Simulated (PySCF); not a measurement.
# What HF and CCSD(T) cost for H2Cl

H2Cl has 3 atoms, and is taken here as neutral and with spin multiplicity 2. A run at the CCSD(T)/aug-cc-pVTZ level (96 basis functions) took 44 s in PySCF, on 1 thread of an Arm Neoverse V1.

Neighbour distances: Cl–H 1.32 Å. Single points, computed with PySCF 2.14.0 (with in-house routines). Settings: unrestricted. Each run used 1 thread of an Arm Neoverse V1.

| Method | Basis | Energy (hartree) | Correlation energy (hartree) | Dipole (D) | Wall time | Notes |
| --- | --- | --- | --- | --- | --- | --- |
| HF | aug-cc-pVTZ (96 functions) | −460.49511 | – | 1.48 | 0.22 s | density fitting |
| CAM-B3LYP-D3(BJ) | ma-def2-TZVP (53 functions) | −461.25038 | – | 0.43 | 0.65 s | density fitting |
| MP2 | aug-cc-pVTZ (96 functions) | −460.72514 | −0.22999 | – | 1.9 s | 5 frozen orbitals |
| CCSD(T) | aug-cc-pVTZ (96 functions) | −460.75692 | −0.26176 | – | 44 s | 5 frozen orbitals |

No ratio to HF/aug-cc-pVTZ is drawn for CAM-B3LYP-D3(BJ)/ma-def2-TZVP, MP2/aug-cc-pVTZ or CCSD(T)/aug-cc-pVTZ, since the runs differ in settings. MP2/aug-cc-pVTZ gives 88 % of the correlation energy of CCSD(T)/aug-cc-pVTZ.

Times are wall-clock times, each measured once on a shared host, where other jobs can slow it. Results belong to these settings; their convergence is not shown here.
